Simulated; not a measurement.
What HF and r²SCAN cost for AlSiPH7

AlSiPH7 (SMILES [AlH3-][SiH+][PH3]) has 10 atoms, and is taken here as neutral and with spin multiplicity 2. A run at the r²SCAN-D4/def2-SVP level (89 basis functions) took 4.2 s, on 2 threads of an Intel Xeon Platinum 8259CL (Cascade Lake). Every run below took under ten seconds.

Neighbour distances include: Si–P 2.32 Å, Al–Si 2.50 Å, P–H 1.38 to 1.40 Å, Si–H 1.50 Å. Single points, run with an electronic-structure code. Settings: unrestricted. Each run used 2 threads of an Intel Xeon Platinum 8259CL (Cascade Lake).

Method     Basis                    Energy (hartree)  Wall time  Notes
r²SCAN-D4  def2-SVP (89 functions)  −877.00742        4.2 s      no search from other starts
HF         STO-3G (34 functions)    −865.45338        0.45 s

No cost ratio is given, since the runs differ in settings.

The r²SCAN-D4/def2-SVP run was launched with:
    dft run input.yaml --threads 2 --pin off --max-ram 4350MiB --events-out events.jsonl --progress --plain --runs-dir runs

Each time is the wall time of a single run on a shared host, where other jobs can slow it. The times of the program are those of a development build of December 2026. Unless noted, its times include a search for a lower state from other starts. Results belong to these settings; their convergence is not shown here.
